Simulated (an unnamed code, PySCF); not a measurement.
# Timings for C6H12Si: r²SCAN, CCSD(T) and more

C6H12Si (SMILES C=CC1CC([SiH3])C1) has 19 atoms, and is taken here as neutral and with spin multiplicity 1. A run at the CCSD(T)/def2-SVP level (162 basis functions) needed 99 s in the unnamed code, on 2 threads of an Arm Neoverse V1.

Neighbour distances: Si–C 1.90 Å, C–C 1.35 to 1.56 Å, Si–H 1.51 Å, C–H 1.10 to 1.11 Å. Single points, computed with the unnamed code. Each one ran with 2 threads of an Arm Neoverse V1.

| Method | Basis | Energy (hartree) | Correlation energy (hartree) | Wall time | Notes |
| --- | --- | --- | --- | --- | --- |
| MP2 | def2-TZVPP (396 functions) | −524.29469 | −1.13351 | 46 s | 11 frozen orbitals |
| CCSD(T) | def2-SVP (162 functions) | −523.86126 | −1.05291 | 99 s | 11 frozen orbitals |

No cost ratio is given, since the runs differ in settings.

Another geometry was used too. Neighbour distances: Si–C 1.90 Å, C–C 1.32 to 1.54 Å, Si–H 1.46 to 1.47 Å, C–H 1.08 to 1.09 Å. NMR calculation with field gradients, computed with PySCF 2.14.0 (with in-house routines). Settings: pcSseg-1 (186 functions); density fitting; PBE0. Result: mean C shielding 122.9 ppm, mean H shielding 28.25 ppm, HOMO–LUMO gap 7.74 eV.

Neighbour distances: Si–C 1.90 Å, C–C 1.32 to 1.54 Å, Si–H 1.46 to 1.47 Å, C–H 1.08 to 1.09 Å. Single point, run with the unnamed code. Settings: def2-SVP (162 functions); no search from other starts. r²SCAN-D4 took 5.7 s on 2 threads of an Arm Neoverse V1. Result: energy −524.85303 hartree, HOMO–LUMO gap 6.04 eV.

The CCSD(T)/def2-SVP run was launched with `dft run input.yaml --threads 2 --pin off --max-ram 5220MiB --events-out events.jsonl --progress --plain --runs-dir runs`.

Times are wall-clock times, each measured once on a shared host, where other jobs can slow it. The times of the unnamed code are those of a development build of December 2026. Unless noted, its times include a search for a lower state from other starts. The results hold for the settings shown, and need not be converged.
